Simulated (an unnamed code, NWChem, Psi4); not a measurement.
The cost of calculations on C5H6

C5H6 (SMILES C#CC=CC) has 11 atoms, and is taken here as neutral and with spin multiplicity 3, which need not be its ground state. A run at the CCSD(T)/cc-pVDZ level (100 basis functions) took 82 s in the unnamed code, on 1 thread of an Intel Xeon 6975P-C (Granite Rapids). Every run below took under ten minutes.

Neighbour distances: C–C 1.20 to 1.48 Å, C–H 1.06 to 1.09 Å. Single points, computed with the unnamed code. Settings: cc-pVDZ (100 functions); unrestricted. Each one ran with 1 thread of an Intel Xeon 6975P-C (Granite Rapids).

Method   Energy (hartree)  Correlation energy (hartree)  Wall time  Notes
PBE      −193.66449        –                             7.8 s
revPBE   −193.88072        –                             7.2 s
r²SCAN   −193.81669        –                             11 s
HF       −192.65945        –                             3.9 s
B3LYP    −193.93357        –                             11 s
ωB97M-V  −193.82261        –                             54 s
ωB97X    −193.86916        –                             32 s
B2PLYP   −193.70252        –                             11 s       5 frozen orbitals
MP2      −193.25893        −0.59948                      3.9 s      5 frozen orbitals
RPA@PBE  −193.64098        −1.03475                      13 s       5 frozen orbitals
CCSD(T)  −193.35127        −0.69183                      82 s       5 frozen orbitals

No ratio to PBE is drawn for the higher levels, because of different settings or searches for a lower state. ⟨S²⟩ of the unrestricted determinant reaches 2.17, against 2.00 for a pure spin state. MP2 gives 87 % of the correlation energy of CCSD(T).

The geometry is the same as above. Single points, computed with Psi4 1.11. Settings: cc-pVDZ (100 functions); unrestricted.

Method   Energy (hartree)  Correlation energy (hartree)  Dipole (D)  Notes
SVWN5    −192.09009        –                             0.50
r²SCAN   −193.81670        –                             0.48        also forces
HF       −192.65945        –                             0.53        also forces
ωB97M-V  −193.82262        –                             0.38
B2PLYP   −193.70252        –                             –           5 frozen orbitals; density fitting for correlation
MP2      −193.25893        −0.59948                      –           5 frozen orbitals
MP3      −193.30782        −0.64837                      –           5 frozen orbitals
CCSD     −193.32655        −0.66710                      –           5 frozen orbitals

No ratio to SVWN5 is drawn for the higher levels, because of different hardware or settings or possibly different loads on the hosts. ⟨S²⟩ of the unrestricted determinant reaches 2.17, against 2.00 for a pure spin state. MP2 gives 90 % of the correlation energy of CCSD.

The geometry is the same as above. Single points, run with NWChem 7.3.0. Settings: cc-pVDZ (100 functions); unrestricted.

Method  Energy (hartree)  Correlation energy (hartree)  Dipole (D)  Notes
PBE     −193.66449        –                             0.43
r²SCAN  −193.81662        –                             0.48
HF      −192.65945        –                             –
B3LYP   −193.93357        –                             0.35
B2PLYP  −193.70252        –                             –           5 frozen orbitals
MP2     −193.25893        −0.59948                      –           5 frozen orbitals

⟨S²⟩ of the unrestricted determinant reaches 2.17, against 2.00 for a pure spin state.

The CCSD(T) run was launched with:
    dft run run.yaml --threads 1 --pin off --max-ram 3480MiB --events-out events.jsonl --progress --plain --runs-dir runs

Each time is the wall time of a single run on a host shared with other jobs, which makes it rough. The times of the unnamed code are those of a development build of December 2026. Unless noted, its times include a search for a lower state from other starts. Results belong to these settings; their convergence is not shown here.
